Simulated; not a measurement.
Timings for SiH3TeOCl: HF and r²SCAN

SiH3TeOCl (SMILES Cl[SiH2]O[TeH]) has 7 atoms, and is taken here as neutral and with spin multiplicity 1. A run at the r²SCAN-D4/def2-SVP level (91 basis functions) needed 7.9 s, on 1 thread of an Intel Xeon at 2.5 GHz (Skylake/Cascade Lake). Every run below took under ten seconds.

Neighbour distances include: Te–O 2.00 Å, Si–Cl 2.01 Å, Si–O 1.61 Å, Te–H 1.64 Å. Single points, run with an electronic-structure code. Hardware for each run: 1 thread of an Intel Xeon at 2.5 GHz (Skylake/Cascade Lake).

Method     Basis                    Energy (hartree)  HOMO–LUMO gap (eV)  Wall time  Notes
r²SCAN-D4  def2-SVP (91 functions)  −1094.50719       2.70                7.9 s      no search from other starts; core potential
HF         STO-3G (53 functions)    −7362.94160       –                   4.2 s

No ratio is drawn from the two times, since the runs differ in settings. A busy host probably lengthened the runs of r²SCAN-D4/def2-SVP and HF/STO-3G.

The r²SCAN-D4/def2-SVP run was launched with:
    dft run input.yaml --threads 1 --pin off --max-ram 2610MiB --events-out events.jsonl --progress --plain --runs-dir runs

Each time is the wall time of a single run on a shared host, where other jobs can slow it. The program was a development build of December 2026, and later builds may differ in speed. Unless noted, its times include a search for a lower state from other starts. Results belong to these settings; their convergence is not shown here.
